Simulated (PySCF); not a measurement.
# Timings for PmHO2: ωB97X and CAM-B3LYP

PmHO2 has 4 atoms, and is taken here as neutral and with spin multiplicity 1. A run at the CAM-B3LYP level (66 basis functions) took 2.5 s in PySCF, on 2 threads of an Arm Neoverse V1, building on an earlier run.

Neighbour distances: Pm–O 1.87 to 2.12 Å, O–H 0.96 Å. Single points with forces, run with PySCF 2.14.0. Settings: Pm lcecp-1-SVP with ECP50, O def2-SVP, H def2-SVP (66 functions); density fitting; 4 f electrons in the core, outside the multiplicity; started from an earlier run. Each run used 2 threads of an Arm Neoverse V1.

| Method | Energy (hartree) | HOMO–LUMO gap (eV) | Dipole (D) | Wall time |
| --- | --- | --- | --- | --- |
| CAM-B3LYP | −185.02533 | 6.31 | 6.27 | 2.5 s |
| ωB97X | −185.06890 | 8.37 | 6.46 | 2.5 s |

No cost ratio is given, because of a start from an earlier run.

The CAM-B3LYP run was launched with `OMP_NUM_THREADS=2 python run.py`.

Each time is the wall time of a single run on a shared host, where other jobs can slow it. Results belong to these settings; their convergence is not shown here.
